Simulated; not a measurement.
# The cost of calculations on C4H6F2O

C4H6F2O (SMILES FC1CCOC1F) has 13 atoms, and is taken here as neutral and with spin multiplicity 1. A run at the CCSD(T)/def2-TZVPP level (301 basis functions) needed 5.5 min, on 4 threads of an AMD EPYC 9R45 (Zen 5).

Neighbour distances: C–F 1.38 to 1.39 Å, C–O 1.37 to 1.43 Å, C–C 1.51 to 1.53 Å, C–H 1.09 Å. Single points, run with an electronic-structure code. Each one ran with 4 threads of an AMD EPYC 9R45 (Zen 5).

| Method | Basis | Energy (hartree) | Correlation energy (hartree) | HOMO–LUMO gap (eV) | Dipole (D) | Wall time | Notes |
| --- | --- | --- | --- | --- | --- | --- | --- |
| LDA | def2-TZVPP (301 functions) | −427.88301 | – | 7.24 | – | 0.75 s |  |
| revPBE-D4 | def2-TZVPP (301 functions) | −431.01110 | – | 7.29 | – | 1.1 s |  |
| B97M-V | def2-TZVPP (301 functions) | −431.02928 | – | 7.97 | – | 4.1 s |  |
| r²SCAN-D4 | def2-TZVPP (301 functions) | −430.91198 | – | 8.22 | 1.90 | 2.3 s | also forces |
| HSE06-D4 | def2-TZVPP (301 functions) | −430.65315 | – | 8.97 | – | 1.8 s |  |
| LC-ωPBE | def2-TZVPP (301 functions) | −430.87533 | – | 14.64 | – | 1.4 s |  |
| PBE0-D4 | def2-TZVPP (301 functions) | −430.67410 | – | 9.75 | – | 1.6 s |  |
| B2PLYP | def2-TZVPP (301 functions) | −430.82282 | – | – | – | 3.2 s | 7 frozen orbitals |
| MP2 | def2-QZVPP (579 functions) | −430.39742 | −1.50065 | – | – | 15 s | 7 frozen orbitals |
| RPA@PBE | def2-TZVPP (301 functions) | −430.96775 | −2.17065 | – | – | 3.1 s | 7 frozen orbitals |
| CCSD(T) | def2-TZVPP (301 functions) | −430.35412 | −1.47604 | – | – | 5.5 min | 7 frozen orbitals |

With matching settings and hardware, B2PLYP/def2-TZVPP took about 2.9 times as long as revPBE-D4/def2-TZVPP, RPA@PBE/def2-TZVPP about 2.8 times and CCSD(T)/def2-TZVPP about 300 times. No ratio to revPBE-D4/def2-TZVPP is drawn for r²SCAN-D4/def2-TZVPP or MP2/def2-QZVPP, since the runs differ in settings.

The CCSD(T)/def2-TZVPP run was launched with `dft run in.yaml --threads 4 --pin off --events-out ev --progress --plain --max-ram 11315MiB`.

Each time is the wall time of a single run on a host shared with other jobs, which makes it rough. The program was a development build of December 2026, and later builds may differ in speed. Unless noted, its times include a search for a lower state from other starts. The results hold for the settings shown, and need not be converged.
